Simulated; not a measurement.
# The cost of calculations on Sn19H29

Sn19H29 has 48 atoms, and is taken here as neutral and with spin multiplicity 2. A run at the PBE-QIDH/def2-SVP level (639 basis functions) finished in 30 s, on one NVIDIA H100 GPU and 4 threads of an AMD EPYC 7R13 (Zen 3), building on an earlier run. Every run below took under a minute.

Neighbour distances: Sn–Sn 2.81 to 2.84 Å, Sn–H 1.73 to 1.76 Å. Single points, run with an electronic-structure code. Settings: def2-SVP (639 functions); unrestricted; no search from other starts; density fitting; core potential; started from an earlier run. Each run used one NVIDIA H100 GPU and 4 threads of an AMD EPYC 7R13 (Zen 3).

| Method | Energy (hartree) | Dipole (D) | Wall time | Notes |
| --- | --- | --- | --- | --- |
| PBE-D4 | −4089.33267 | 0.55 | 14 s | also forces |
| r²SCAN-D4 | −4090.90750 | – | 13 s |  |
| PBE0-D4 | −4089.56704 | – | 23 s |  |
| PBE-QIDH | −4084.24149 | – | 30 s | 76 frozen orbitals |

No ratio to PBE-D4 is drawn for r²SCAN-D4, PBE0-D4 or PBE-QIDH, since the runs differ in settings.

The PBE-QIDH run was launched with `dft run in.yaml --threads 4 --pin off --events-out ev --progress --plain --max-ram 46080MiB --backend cuda --devices 0, --max-vram 37GiB`.

Times are wall-clock times, each measured once on a shared host, where other jobs can slow it. Other jobs may have used the GPU too. The program was a development build of December 2026, and later builds may differ in speed. The results hold for the settings shown, and need not be converged.
